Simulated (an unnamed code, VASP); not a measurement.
# HfB2Pb3: results and run times by method

The system is a crystal of composition HfB2Pb3. A relaxation of cell and atoms at the r²SCAN level (6 atoms, 6×6×10 k mesh) finished in 2.8 min in the unnamed code, on 1 thread of an Arm Neoverse V2.

Starting cell: 6 atoms, space group P6/mmm, edges of 6.623, 6.623 and 3.467 Å, angles of 90°, 90° and 120°, 21.95 Å³ per atom. Relaxation of cell and atoms, computed with the unnamed code. Settings: plane waves to 500 eV with PAW; a 6×6×10 k mesh; no spin polarisation. r²SCAN took 2.8 min on 1 thread of an Arm Neoverse V2. Result: relaxed volume 21.94 Å³/atom, no gap.

Starting cell: 6 atoms, space group P6/mmm, edges of 6.556, 6.556 and 3.438 Å, angles of 90°, 90° and 120°, 21.33 Å³ per atom. Relaxation of cell and atoms, run with VASP 6.6.1. Settings: plane waves to 500 eV with PAW (B, Hf_pv, Pb_d); a 6×6×10 k mesh; no spin polarisation; PBEsol. Result: relaxed volume 21.28 Å³/atom, no gap.

The r²SCAN run was launched with `dft run input.yaml --threads 1 --pin off --max-ram 2560MiB --backend cpu --events-out ev --progress --plain --runs-dir out`.

Times are wall-clock times, each measured once on a shared host, where other jobs can slow it. The unnamed code was a development build of December 2026, and later builds may differ in speed. Results belong to these settings; their convergence is not shown here.
